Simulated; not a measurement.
# W2O2 at 3 levels of theory: results, times and hardware

W2O2 has 4 atoms, and is taken here as neutral and with spin multiplicity 3, which need not be its ground state. A run at the PBE0-D4/def2-TZVP level (142 basis functions) needed 6.0 s, on 4 threads of an Arm Neoverse V2. Every run below took under ten seconds.

Neighbour distances: W–W 2.26 Å, W–O 1.85 to 2.02 Å. Single points, computed with an electronic-structure code. Settings: def2-TZVP (142 functions); unrestricted; no search from other starts; core potential. Hardware for each run: 4 threads of an Arm Neoverse V2.
- PBE-D4 (started from an earlier run): 3.1 s; energy −284.61027 hartree
- r²SCAN-D4 (started from an earlier run): 7.0 s; energy −284.65717 hartree
- PBE0-D4: 6.0 s; energy −284.46223 hartree

No ratio to PBE-D4 is drawn for r²SCAN-D4 or PBE0-D4, because of different settings or a start from an earlier run. ⟨S²⟩ of the unrestricted determinant reaches 2.41, against 2.00 for a pure spin state.

The PBE0-D4 run was launched with `dft run in.yaml --threads 4 --pin off --events-out ev --progress --plain --max-ram 3916MiB`.

Times are wall-clock times, each measured once on a shared host, where other jobs can slow it. The times of the program are those of a development build of December 2026. Results belong to these settings; their convergence is not shown here.
